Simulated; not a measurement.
BGeSiH6F: results and run times by method

BGeSiH6F (SMILES [BH2][GeH]([F])[SiH3]) has 10 atoms, and is taken here as neutral and with spin multiplicity 1. A run at the CCSD(T)/def2-SVP level (108 basis functions) needed 11 s, on 2 threads of an Arm Neoverse V2. Every run below took under a minute.

Neighbour distances include: Ge–Si 2.40 Å, Ge–F 1.76 Å, B–Ge 2.04 Å, Ge–H 1.54 Å. Single points, run with an electronic-structure code. Each one ran with 2 threads of an Arm Neoverse V2.

Method   Basis                       Energy (hartree)  Correlation energy (hartree)  Wall time  Notes
MP2      def2-TZVPP (236 functions)  −2492.71672       −0.73232                      5.7 s      16 frozen orbitals
CCSD(T)  def2-SVP (108 functions)    −2492.11537       −0.65744                      11 s       16 frozen orbitals

No ratio is drawn from the two times, since the runs differ in settings.

Another geometry was used too. Neighbour distances include: Ge–Si 2.37 Å, Ge–F 1.81 Å, B–Ge 2.01 Å, Ge–H 1.53 Å. Single point, run with an electronic-structure code. Settings: def2-SVP (108 functions); no search from other starts. r²SCAN-D4 took 2.2 s on 2 threads of an Arm Neoverse V2. Result: energy −2494.23129 hartree, HOMO–LUMO gap 3.76 eV.

The CCSD(T)/def2-SVP run was launched with:
    dft run input.yaml --threads 2 --pin off --max-ram 5220MiB --events-out events.jsonl --progress --plain --runs-dir runs

Times are wall-clock times, each measured once on a host shared with other jobs, which makes it rough. The program was a development build of December 2026, and later builds may differ in speed. Unless noted, its times include a search for a lower state from other starts. Results belong to these settings; their convergence is not shown here.
